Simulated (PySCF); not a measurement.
# How long does B3LYP take for As4H4?

As4H4 has 8 atoms, and is taken here as neutral and with spin multiplicity 1. An NMR calculation at the B3LYP/pcSseg-1 level (184 basis functions) needed 23 s in PySCF, on 1 thread of an Arm Neoverse V2. Every run below took under a minute.

Neighbour distances: As–As 2.47 Å, As–H 1.53 Å. NMR calculations, run with PySCF 2.14.0 (with in-house routines). Settings: pcSseg-1 (184 functions); density fitting. Each run used 1 thread of an Arm Neoverse V2.

| Method | Mean H shielding (ppm) | HOMO–LUMO gap (eV) | Wall time | Notes |
| --- | --- | --- | --- | --- |
| B3LYP | 26.12 | 4.59 | 23 s |  |
| PBE0 | 25.88 | 4.97 | 33 s | also field gradients, a triplet excitation and fields on a grid |

No ratio is drawn from the two times, since the runs differ in settings.

Each time is the wall time of a single run on a shared host, where other jobs can slow it. Results belong to these settings; their convergence is not shown here.
